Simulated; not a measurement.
# What PBE and CCSD(T) cost for Zr3O5

Zr3O5 has 8 atoms, and is taken here as neutral and with spin multiplicity 1. A run at the CCSD(T)/def2-SVP level (163 basis functions) took 3.7 min, on 4 threads of an Intel Xeon at 2.5 GHz, building on an earlier run. Every run below took under five minutes.

Neighbour distances: Zr–Zr 2.98 to 3.07 Å, Zr–O 1.74 to 2.00 Å. Single points, run with an electronic-structure code. Settings: no search from other starts; core potential; started from an earlier run. Hardware for each run: 4 threads of an Intel Xeon at 2.5 GHz.

| Method | Basis | Energy (hartree) | Correlation energy (hartree) | HOMO–LUMO gap (eV) | Dipole (D) | Wall time | Notes |
| --- | --- | --- | --- | --- | --- | --- | --- |
| LDA | def2-TZVP (275 functions) | −514.90315 | – | 0.73 | – | 6.0 s |  |
| PBE-D4 | def2-TZVP (275 functions) | −517.52513 | – | 0.68 | 5.84 | 13 s | also forces |
| r²SCAN-D4 | def2-TZVP (275 functions) | −517.73168 | – | 1.09 | – | 16 s |  |
| BHLYP-D4 | def2-TZVP (275 functions) | −517.33996 | – | 2.97 | – | 15 s |  |
| PBE0-D4 | def2-TZVP (275 functions) | −517.38826 | – | 1.95 | – | 18 s |  |
| CCSD(T) | def2-SVP (163 functions) | −515.63155 | −1.75815 | – | – | 3.7 min | 5 frozen orbitals |

No ratio to PBE-D4/def2-TZVP is drawn for the higher levels, since the runs differ in settings.

The CCSD(T)/def2-SVP run was launched with `dft run in.yaml --threads 4 --pin off --events-out ev --progress --plain --max-ram 8704MiB`.

Times are wall-clock times, each measured once on a host shared with other jobs, which makes it rough. The times of the program are those of a development build of December 2026. The results hold for the settings shown, and need not be converged.
